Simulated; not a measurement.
How long does CCSD(T) take for C2H9BFGaSeSi?

C2H9BFGaSeSi has 16 atoms, and is taken here as neutral and with spin multiplicity 1. A run at the CCSD(T)/def2-TZVPP level (388 basis functions) took 28 s, on one NVIDIA H100 GPU and 2 threads of an AMD EPYC 7R13 (Zen 3).

Neighbour distances include: Ga–Se 2.50 Å, Si–Se 2.30 Å, B–Se 2.14 Å, Ga–C 2.29 Å. Single points, computed with an electronic-structure code. Each one ran with one NVIDIA H100 GPU and 2 threads of an AMD EPYC 7R13 (Zen 3).

Method      Basis                       Energy (hartree)  Correlation energy (hartree)  HOMO–LUMO gap (eV)  Dipole (D)  Wall time  Notes
LDA         def2-TZVPP (388 functions)  −4813.03822       –                             3.98                –           3.6 s
BLYP-D4     def2-TZVPP (388 functions)  −4822.39546       –                             4.06                –           4.4 s
B97M-V      def2-TZVPP (388 functions)  −4821.43392       –                             4.58                –           6.5 s
r²SCAN-D4   def2-TZVPP (388 functions)  −4822.18701       –                             4.50                1.50        4.9 s      also forces
HSE06-D4    def2-TZVPP (388 functions)  −4821.44416       –                             5.29                –           3.6 s
PBE0-D4     def2-TZVPP (388 functions)  −4821.46025       –                             6.05                –           3.2 s
r²SCANh-D4  def2-TZVPP (388 functions)  −4822.16237       –                             5.22                –           3.7 s
B2PLYP      def2-TZVPP (388 functions)  −4821.30712       –                             –                   –           4.7 s      27 frozen orbitals
MP2         def2-QZVPP (746 functions)  −4819.28248       −1.95119                      –                   –           11 s       27 frozen orbitals
RPA@PBE     def2-TZVPP (388 functions)  −4819.28957       −2.17940                      –                   –           6.5 s      27 frozen orbitals
CCSD(T)     def2-TZVPP (388 functions)  −4818.67207       −1.44570                      –                   –           28 s       27 frozen orbitals

No ratio to LDA/def2-TZVPP is drawn for the higher levels, because of different settings or a GPU on a shared host.

The CCSD(T)/def2-TZVPP run was launched with:
    dft run in.yaml --threads 2 --pin off --events-out ev --progress --plain --max-ram 32768MiB --backend cuda --devices 0, --max-vram 18GiB

Each time is the wall time of a single run on a shared host, where other jobs can slow it. Other jobs may have used the GPU too. The program was a development build of December 2026, and later builds may differ in speed. Unless noted, its times include a search for a lower state from other starts. Results belong to these settings; their convergence is not shown here.
